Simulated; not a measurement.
# What r²SCAN and CCSD(T) cost for C5H5FOSi

C5H5FOSi (SMILES O=C[Si]1(F)C=CC=C1) has 13 atoms, and is taken here as neutral and with spin multiplicity 1. A run at the CCSD(T)/def2-SVP level (141 basis functions) needed 42 s, on 2 threads of an Intel Xeon Platinum 8259CL (Cascade Lake). Every run below took under a minute.

Neighbour distances include: Si–F 1.64 Å, Si–C 1.87 to 1.94 Å, C–O 1.21 Å, C–C 1.35 to 1.49 Å. Single points, run with an electronic-structure code. Each one ran with 2 threads of an Intel Xeon Platinum 8259CL (Cascade Lake).
- MP2 (def2-TZVPP, 329 functions; 12 frozen orbitals): 24 s; energy −657.02320 hartree, correlation energy −1.36403 hartree
- CCSD(T) (def2-SVP, 141 functions; 12 frozen orbitals): 42 s; energy −656.29970 hartree, correlation energy −1.18314 hartree

No cost ratio is given, since the runs differ in settings.

Another geometry was used too. Neighbour distances include: Si–F 1.62 Å, Si–C 1.88 to 1.92 Å, C–O 1.20 Å, C–C 1.34 to 1.46 Å. Single point, computed with an electronic-structure code. Settings: def2-SVP (141 functions); no search from other starts. r²SCAN-D4 took 3.3 s on 2 threads of an Intel Xeon Platinum 8259CL (Cascade Lake). Result: energy −657.50822 hartree, HOMO–LUMO gap 2.87 eV.

The CCSD(T)/def2-SVP run was launched with `dft run input.yaml --threads 2 --pin off --max-ram 5220MiB --events-out events.jsonl --progress --plain --runs-dir runs`.

Each time is the wall time of a single run on a shared host, where other jobs can slow it. The times of the program are those of a development build of December 2026. Unless noted, its times include a search for a lower state from other starts. The results hold for the settings shown, and need not be converged.
